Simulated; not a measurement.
# WO5: results and run times by method

WO5 has 6 atoms, and is taken here with a charge of −1 and with spin multiplicity 2. A run at the PBE0-D4/def2-SVPD level (150 basis functions) finished in 8.5 s, on 4 threads of an Arm Neoverse N1.

Neighbour distances: W–O 1.74 to 2.24 Å, O–O 1.32 Å. Single points, run with an electronic-structure code. Settings: unrestricted; core potential. Each run used 4 threads of an Arm Neoverse N1.

| Method | Basis | Energy (hartree) | Wall time | Notes |
| --- | --- | --- | --- | --- |
| LDA | def2-TZVPPD | −440.84032 | 12 s |  |
| PBE-D4 | def2-TZVPPD | −443.25850 | 23 s |  |
| r²SCAN-D4 | def2-TZVPPD | −443.43593 | 43 s |  |
| B3LYP-D4 | def2-TZVPPD | −443.58587 | 31 s |  |
| PBE0-D4 | def2-SVPD (150 functions) | −442.68901 | 8.5 s |  |
| ωB97M-V | def2-TZVPPD | −443.36215 | 1.8 min |  |
| B2PLYP | def2-TZVPPD | −443.22706 | 42 s | 5 frozen orbitals |

No ratio to PBE-D4/def2-TZVPPD is drawn for the higher levels, because of different settings or searches for a lower state.

The PBE0-D4/def2-SVPD run was launched with `dft run input.yaml --threads 4 --pin off --max-ram 10240MiB --backend cpu --events-out ev --progress --plain --runs-dir out`.

Each time is the wall time of a single run on a shared host, where other jobs can slow it. The times of the program are those of a development build of December 2026. Unless noted, its times include a search for a lower state from other starts. The results hold for the settings shown, and need not be converged.
